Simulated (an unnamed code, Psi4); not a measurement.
# Timings for BNH2F: PBE, MP2 and more

BNH2F (SMILES N[B]F) has 5 atoms, and is taken here as neutral and with spin multiplicity 2.

Neighbour distances: B–F 1.32 Å, B–N 1.38 Å, N–H 1.00 to 1.01 Å. Single points, computed with the unnamed code. Settings: STO-3G (17 functions); unrestricted. Each run used 1 thread of an Arm Neoverse V2.

| Method | Energy (hartree) | Correlation energy (hartree) | Wall time | Notes |
| --- | --- | --- | --- | --- |
| PBE | −177.94717 | – | 1.2 s |  |
| SVWN5 | −176.75584 | – | 0.73 s |  |
| r²SCAN | −178.09202 | – | 3.0 s |  |
| HF | −177.32538 | – | 0.08 s |  |
| B3LYP | −178.14562 | – | 1.3 s |  |
| PBE0 | −177.98384 | – | 1.3 s |  |
| ωB97M-V | −178.14454 | – | 17 s |  |
| B2PLYP | −177.91447 | – | 1.6 s | 3 frozen orbitals |
| MP2 | −177.42031 | −0.09492 | 0.08 s | 3 frozen orbitals |
| RPA@PBE | −177.51520 | −0.21421 | 1.4 s | 3 frozen orbitals |
| CCSD(T) | −177.44732 | −0.12193 | 0.18 s | 3 frozen orbitals |
| CCSDT | −177.44799 | −0.12261 | 0.83 s | 3 frozen orbitals |
| CCSDT(Q) | −177.44804 | −0.12266 | 1.2 s | 3 frozen orbitals |
| CCSDTQ | −177.44794 | −0.12256 | 68 s | 3 frozen orbitals |
| full CI | −177.44790 | – | 50 s | 3 frozen orbitals |

No ratio to PBE is drawn for the higher levels, because of different settings or searches for a lower state. CCSDTQ lies 0.62 millihartree below CCSD(T).

The geometry is the same as above. Single points, run with Psi4 1.11. Settings: unrestricted.

| Method | Basis | Energy (hartree) | Correlation energy (hartree) | Dipole (D) | Notes |
| --- | --- | --- | --- | --- | --- |
| r²SCAN | def2-TZVP (105 functions) | −180.66640 | – | 2.51 |  |
| PBE0 | def2-TZVP (105 functions) | −180.55771 | – | 2.53 |  |
| B2PLYP | pcseg-2 (118 functions) | −180.62736 | – | – | 3 frozen orbitals; density fitting for correlation |
| MP2 | cc-pVTZ (118 functions) | −180.38994 | −0.53688 | – | 3 frozen orbitals; density fitting; density fitting for correlation; also forces |

No ratio to r²SCAN/def2-TZVP is drawn for PBE0/def2-TZVP, B2PLYP/pcseg-2 or MP2/cc-pVTZ, since the runs differ in hardware or settings.

The MP2/cc-pVTZ run was launched with `psi4 -i bfh2n.dat -o bfh2n.out -n 1`.

Times are wall-clock times, each measured once on a host shared with other jobs, which makes it rough. The unnamed code was a development build of December 2026, and later builds may differ in speed. Unless noted, its times include a search for a lower state from other starts. Results belong to these settings; their convergence is not shown here.
